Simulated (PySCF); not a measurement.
# C6H9FO: results and run times by method

C6H9FO (SMILES CCC1=CC(F)OC1) has 17 atoms, and is taken here as neutral and with spin multiplicity 1. An NMR calculation at the PBE0/pcSseg-1 level (181 basis functions) finished in 28 s in PySCF, on 1 thread of an Arm Neoverse V2. Every run below took under a minute.

Neighbour distances: C–F 1.40 Å, C–O 1.38 to 1.42 Å, C–C 1.33 to 1.52 Å, C–H 1.07 to 1.10 Å. NMR calculations with field gradients, run with PySCF 2.14.0 (with in-house routines). Settings: pcSseg-1 (181 functions); density fitting. Each run used 1 thread of an Arm Neoverse V2.

| Method | Mean C shielding (ppm) | Mean H shielding (ppm) | HOMO–LUMO gap (eV) | Wall time | Notes |
| --- | --- | --- | --- | --- | --- |
| KT2 | 100.8 | 28.18 | 5.48 | 32 s |  |
| PBE0 | 98.9 | 28.33 | 7.61 | 28 s | also fields on a grid |

No cost ratio is given, since the runs differ in settings.

Each time is the wall time of a single run on a shared host, where other jobs can slow it. Results belong to these settings; their convergence is not shown here.
